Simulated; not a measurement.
# How long does r²SCAN take for CH5AlBCaCl?

CH5AlBCaCl has 10 atoms, and is taken here as neutral and with spin multiplicity 1. A run at the r²SCAN-D4/def2-SVP level (113 basis functions) needed 3.3 s, on 2 threads of an Arm Neoverse V1.

Neighbour distances include: Ca–Cl 2.66 Å, Ca–Al 2.94 Å, Al–Cl 2.11 Å, Ca–C 2.43 Å. Single points, computed with an electronic-structure code. Each run used 2 threads of an Arm Neoverse V1.
- r²SCAN-D4 (def2-SVP, 113 functions; no search from other starts): 3.3 s; energy −1445.71439 hartree
- HF (STO-3G, 46 functions): 0.26 s; energy −1428.24680 hartree

No cost ratio is given, since the runs differ in settings.

The r²SCAN-D4/def2-SVP run was launched with `dft run input.yaml --threads 2 --pin off --max-ram 4350MiB --events-out events.jsonl --progress --plain --runs-dir runs`.

Times are wall-clock times, each measured once on a host shared with other jobs, which makes it rough. The times of the program are those of a development build of December 2026. Unless noted, its times include a search for a lower state from other starts. Results belong to these settings; their convergence is not shown here.
